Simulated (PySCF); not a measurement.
# The cost of calculations on C6H14OSi

C6H14OSi has 22 atoms, and is taken here as neutral and with spin multiplicity 1. A run at the LC-ωPBE/6-31+G* level (176 basis functions) took 17 s in PySCF, on 1 thread of an AMD EPYC 7B13 (Zen 3).

Neighbour distances include: Si–O 2.00 Å, Si–C 1.90 Å, C–O 1.42 to 1.47 Å, C–C 1.53 Å. Single point, run with PySCF 2.14.0 (with in-house routines). Settings: 6-31+G* (176 functions); density fitting; continuum solvent, acetone. LC-ωPBE took 17 s on 1 thread of an AMD EPYC 7B13 (Zen 3). Result: energy −601.44048 hartree, HOMO–LUMO gap 11.67 eV, dipole 4.23 D.

The geometry is the same as above. NMR calculation, computed with PySCF 2.14.0 (with in-house routines). Settings: pcSseg-1 (213 functions); density fitting; continuum solvent, acetone. BLYP took 30 s on 1 thread of an AMD EPYC 7B13 (Zen 3). Result: mean C shielding 126.5 ppm, mean H shielding 28.91 ppm, HOMO–LUMO gap 6.24 eV.

Times are wall-clock times, each measured once on a host shared with other jobs, which makes it rough. Results belong to these settings; their convergence is not shown here.
